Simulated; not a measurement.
How long does r²SCAN take for LiYbAlF6?

The system is a crystal of composition LiYbAlF6. A run at the r²SCAN level (18 atoms, 8×8×4 k mesh) needed 1.7 min, on 1 thread of an Arm Neoverse V2. Every run below took under five minutes.

Cell: 18 atoms, space group P-31c, edges of 5.046, 5.046 and 9.577 Å, angles of 90°, 90° and 120°, 11.73 Å³ per atom. Single points with forces, stress, populations and field gradients, computed with an electronic-structure code. Settings: an 8×8×4 k mesh; no spin polarisation. Hardware for each run: 1 thread of an Arm Neoverse V2.

Method  Basis        Gap (eV)  Pressure (GPa)  Largest force (eV/Å)  Wall time
PBE     PAW, 420 eV  none      5.8             0.697                 65 s
r²SCAN  PAW, 500 eV  0.08      1.1             0.859                 1.7 min

No cost ratio is given, since the runs differ in settings. The forces show that the atoms are well away from equilibrium.

The r²SCAN run was launched with:
    dft run input.yaml --threads 1 --pin off --max-ram 2560MiB --backend cpu --events-out ev --progress --plain --runs-dir out

Times are wall-clock times, each measured once on a shared host, where other jobs can slow it. The times of the program are those of a development build of December 2026. Gaps are read on the k mesh, which can miss the band edges. The results hold for the settings shown, and need not be converged.
